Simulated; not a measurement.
# GaAlHF at 14 levels of theory: results, times and hardware

GaAlHF has 4 atoms, and is taken here as neutral and with spin multiplicity 3, which need not be its ground state. A run at the CCSDT(Q)/cc-pVDZ level (64 basis functions) took 89 s, on 1 thread of an Arm Neoverse V2.

Neighbour distances: Ga–Al 2.66 Å, Al–F 1.66 Å, Ga–H 1.85 Å. Single points, computed with an electronic-structure code. Hardware for each run: 1 thread of an Arm Neoverse V2.

| Method | Basis | Energy (hartree) | Correlation energy (hartree) | Dipole (D) | Wall time | Notes |
| --- | --- | --- | --- | --- | --- | --- |
| LDA | cc-pVDZ (64 functions) | −2262.94831 | – | – | 2.7 s | unrestricted |
| PBE | cc-pVDZ (64 functions) | −2267.15609 | – | – | 6.5 s | unrestricted |
| r²SCAN | cc-pVDZ (64 functions) | −2267.59681 | – | 1.28 | 10 s | unrestricted; also forces |
| HF | cc-pVDZ (64 functions) | −2265.14734 | – | – | 3.5 s | unrestricted |
| B3LYP | cc-pVDZ (64 functions) | −2267.74615 | – | – | 3.9 s | unrestricted |
| PBE0 | cc-pVDZ (64 functions) | −2267.21309 | – | 1.48 | 4.9 s | unrestricted; also forces |
| ωB97M-V | cc-pVDZ (64 functions) | −2267.52265 | – | 1.21 | 20 s | unrestricted; also forces |
| B2PLYP | cc-pVDZ (64 functions) | −2267.06294 | – | – | 5.5 s | 20 frozen orbitals; unrestricted |
| MP2 | STO-3G (33 functions) | −2253.78962 | −0.08864 | – | 3.2 s | no frozen orbitals; restricted open-shell; scalar-relativistic |
| RPA@PBE | cc-pVDZ (64 functions) | −2265.58890 | −0.48584 | – | 9.5 s | 20 frozen orbitals; unrestricted |
| FIC-NEVPT4(SD)(4,4) | STO-3G (33 functions) | −2253.80645 | – | – | 2.5 s | frozen core; restricted open-shell; scalar-relativistic |
| CCSD(T) | cc-pVDZ (64 functions) | −2265.46277 | −0.31543 | – | 27 s | 20 frozen orbitals; unrestricted; also forces |
| CCSDT | 6-31G (53 functions) | −2264.98738 | −0.20932 | – | 26 s | 20 frozen orbitals; restricted open-shell |
| CCSDT(Q) | cc-pVDZ (64 functions) | −2265.46489 | −0.31754 | – | 89 s | 20 frozen orbitals; unrestricted |

No ratio to PBE/cc-pVDZ is drawn for the higher levels, because of different settings or searches for a lower state. CCSDT(Q)/cc-pVDZ lies 2.12 millihartree below CCSD(T)/cc-pVDZ.

The CCSDT(Q)/cc-pVDZ run was launched with `dft run in.yaml --threads 1 --pin off --events-out ev --progress --plain --max-ram 2393MiB`.

Each time is the wall time of a single run on a shared host, where other jobs can slow it. The program was a development build of December 2026, and later builds may differ in speed. Unless noted, its times include a search for a lower state from other starts. Results belong to these settings; their convergence is not shown here.
